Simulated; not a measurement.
CH5BTe: results and run times by method

CH5BTe (SMILES CB[TeH]) has 8 atoms, and is taken here as neutral and with spin multiplicity 1. A run at the CCSD(T)/def2-TZVPP level (182 basis functions) took 32 s, on 2 threads of an Intel Xeon 6975P-C (Granite Rapids).

Neighbour distances include: B–Te 2.12 Å, B–C 1.55 Å, Te–H 1.66 Å, C–H 1.09 to 1.10 Å. Single points, computed with an electronic-structure code. Settings: core potential. Each one ran with 2 threads of an Intel Xeon 6975P-C (Granite Rapids).

Method        Basis                       Energy (hartree)  Correlation energy (hartree)  HOMO–LUMO gap (eV)  Dipole (D)  Wall time  Notes
LDA           def2-TZVPP (182 functions)  −332.93919        –                             3.81                –           0.90 s
revPBE-D4     def2-TZVPP (182 functions)  −334.06047        –                             3.91                –           1.6 s
B97M-V        def2-TZVPP (182 functions)  −334.02284        –                             4.35                –           6.5 s
r²SCAN-D4     def2-TZVPP (182 functions)  −334.08025        –                             4.38                0.85        3.9 s      also forces
CAM-B3LYP-D4  def2-TZVPP (182 functions)  −333.97472        –                             7.96                –           2.7 s
HSE06-D4      def2-TZVPP (182 functions)  −333.93836        –                             4.94                –           2.4 s
PBE0-D4       def2-TZVPP (182 functions)  −333.94522        –                             5.70                –           2.5 s
PBE-QIDH      def2-TZVPP (182 functions)  −333.76814        –                             –                   –           4.4 s      6 frozen orbitals
MP2           def2-QZVPP (346 functions)  −333.43086        −0.92881                      –                   –           15 s       6 frozen orbitals
RPA@PBE       def2-TZVPP (182 functions)  −333.57745        −1.11474                      –                   –           5.5 s      6 frozen orbitals
CCSD(T)       def2-TZVPP (182 functions)  −333.27853        −0.78133                      –                   –           32 s       6 frozen orbitals

With matching settings and hardware, PBE-QIDH/def2-TZVPP took about 2.8 times as long as revPBE-D4/def2-TZVPP, RPA@PBE/def2-TZVPP about 3.5 times and CCSD(T)/def2-TZVPP about 21 times. No ratio to revPBE-D4/def2-TZVPP is drawn for r²SCAN-D4/def2-TZVPP or MP2/def2-QZVPP, since the runs differ in settings.

The CCSD(T)/def2-TZVPP run was launched with:
    dft run in.yaml --threads 2 --pin off --events-out ev --progress --plain --max-ram 4352MiB

Each time is the wall time of a single run on a shared host, where other jobs can slow it. The times of the program are those of a development build of December 2026. Unless noted, its times include a search for a lower state from other starts. Results belong to these settings; their convergence is not shown here.
